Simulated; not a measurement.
# SiNH4OBrF: results and run times by method

SiNH4OBrF (SMILES [NH3+]O[SiH](F)Br) has 9 atoms, and is taken here with a charge of +1 and with spin multiplicity 1. A run at the r²SCAN-D4/def2-SVP level (112 basis functions) finished in 2.2 s, on 2 threads of an Intel Xeon Platinum 8259CL (Cascade Lake). Every run below took under ten seconds.

Neighbour distances include: Si–Br 2.19 Å, Si–F 1.58 Å, Si–O 1.70 Å, N–O 1.39 Å. Single points, run with an electronic-structure code. Each run used 2 threads of an Intel Xeon Platinum 8259CL (Cascade Lake).

| Method | Basis | Energy (hartree) | Wall time | Notes |
| --- | --- | --- | --- | --- |
| r²SCAN-D4 | def2-SVP (112 functions) | −3094.95867 | 2.2 s | no search from other starts |
| HF | STO-3G (46 functions) | −3058.08219 | 0.54 s |  |

No ratio is drawn from the two times, since the runs differ in settings.

The r²SCAN-D4/def2-SVP run was launched with `dft run input.yaml --threads 2 --pin off --max-ram 4350MiB --events-out events.jsonl --progress --plain --runs-dir runs`.

Each time is the wall time of a single run on a shared host, where other jobs can slow it. The times of the program are those of a development build of December 2026. Unless noted, its times include a search for a lower state from other starts. Results belong to these settings; their convergence is not shown here.
